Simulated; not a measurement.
# C4H4BN3: results and run times by method

C4H4BN3 (SMILES Bc1cncn1C#N) has 12 atoms, and is taken here as neutral and with spin multiplicity 1. A run at the r²SCAN-D4/def2-SVP level (132 basis functions) needed 2.5 s, on 2 threads of an Intel Xeon at 2.7 GHz. Every run below took under ten seconds.

Neighbour distances include: C–N 1.14 to 1.40 Å, C–C 1.38 Å, B–C 1.52 Å, C–H 1.07 Å. Single points, run with an electronic-structure code. Hardware for each run: 2 threads of an Intel Xeon at 2.7 GHz.
- r²SCAN-D4 (def2-SVP, 132 functions; no search from other starts): 2.5 s; energy −343.42908 hartree, HOMO–LUMO gap 4.05 eV
- HF (STO-3G, 44 functions): 0.49 s; energy −337.47681 hartree

No ratio is drawn from the two times, since the runs differ in settings.

The r²SCAN-D4/def2-SVP run was launched with `dft run input.yaml --threads 2 --pin off --max-ram 5220MiB --events-out events.jsonl --progress --plain --runs-dir runs`.

Times are wall-clock times, each measured once on a host shared with other jobs, which makes it rough. The times of the program are those of a development build of December 2026. Unless noted, its times include a search for a lower state from other starts. The results hold for the settings shown, and need not be converged.
